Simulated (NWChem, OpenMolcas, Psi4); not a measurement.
# The cost of calculations on C2H7AlO

C2H7AlO has 11 atoms, and is taken here with a charge of +1 and with spin multiplicity 2. A run at the CCSD(T)/6-31G* level (74 basis functions) took 79 s in Psi4, on 1 thread of an AMD EPYC 7R43 (Zen 3).

Neighbour distances include: Al–O 1.70 Å, Al–C 1.96 Å, C–C 1.53 Å, Al–H 1.58 Å. Single points, run with Psi4 1.11. Settings: 6-31G* (74 functions); unrestricted.

| Method | Energy (hartree) | Correlation energy (hartree) | Wall time | Hardware | Notes |
| --- | --- | --- | --- | --- | --- |
| PBE | −397.41540 | – | 26 s | 1 thread, AMD EPYC 9R45 (Zen 5) |  |
| r²SCAN | −397.63209 | – | 72 s | 1 thread, AMD EPYC 9R45 (Zen 5) | also forces |
| HF | −396.27918 | – | 4.5 s | 1 thread, AMD EPYC 7R43 (Zen 3) |  |
| B3LYP | −397.77317 | – | 42 s | 1 thread, AMD EPYC 7R43 (Zen 3) | also forces |
| HSE06 | −397.47756 | – | 2.9 min | 1 thread, Intel Xeon Platinum 8175M (Skylake) |  |
| PBE0 | −397.44854 | – | 44 s | 1 thread, AMD EPYC 7R43 (Zen 3) | also forces |
| B2PLYP | −397.44498 | – | 22 s | 1 thread, AMD EPYC 9R45 (Zen 5) | 8 frozen orbitals; density fitting for correlation |
| MP2 | −396.75581 | −0.47663 | 6.0 s | 1 thread, AMD EPYC 7R43 (Zen 3) | 8 frozen orbitals |
| MP3 | −396.78620 | −0.50702 | 5.7 s | 1 thread, AMD EPYC 9R45 (Zen 5) | 8 frozen orbitals |
| CCSD | −396.80162 | −0.52244 | 41 s | 1 thread, AMD EPYC 7R43 (Zen 3) | 8 frozen orbitals |
| CCSD(T) | −396.81460 | −0.53542 | 79 s | 1 thread, AMD EPYC 7R43 (Zen 3) | 8 frozen orbitals |

With matching settings and hardware, CCSD(T) took about 13 times as long as MP2. No ratio to MP2 is drawn for MP3, since the runs differ in hardware. MP2 gives 89 % of the correlation energy of CCSD(T).

The geometry is the same as above. Single points, computed with OpenMolcas 26.06. Settings: 6-31G* (74 functions). Each run used 1 thread of an Intel Xeon Platinum 8259CL (Cascade Lake).

| Method | Energy (hartree) | Notes |
| --- | --- | --- |
| PBE | −397.41540 | unrestricted |
| r²SCAN | −397.63212 | unrestricted |
| HF | −396.27918 | unrestricted |
| PBE0 | −397.44854 | unrestricted |
| CCSD(T) | −396.81458 | 8 frozen orbitals; restricted open-shell |

The geometry is the same as above. Single points, computed with NWChem 7.3.0. Settings: 6-31G* (74 functions); unrestricted. Hardware for each run: 1 thread of an AMD EPYC 9R45 (Zen 5).

| Method | Energy (hartree) | Correlation energy (hartree) | Notes |
| --- | --- | --- | --- |
| PBE | −397.41540 | – |  |
| HF | −396.27918 | – |  |
| PBE0 | −397.44854 | – |  |
| MP2 | −396.75581 | −0.47663 | 8 frozen orbitals |

At the same numerical settings on the same kind of machine, PBE0 took about as long as PBE. No ratio to PBE is drawn for MP2, since the runs differ in settings.

The CCSD(T) (Psi4) run was launched with `psi4 --qcschema input.json -n 1 --memory 2200MB`.

Each time is the wall time of a single run on a shared host, where other jobs can slow it. Results belong to these settings; their convergence is not shown here.
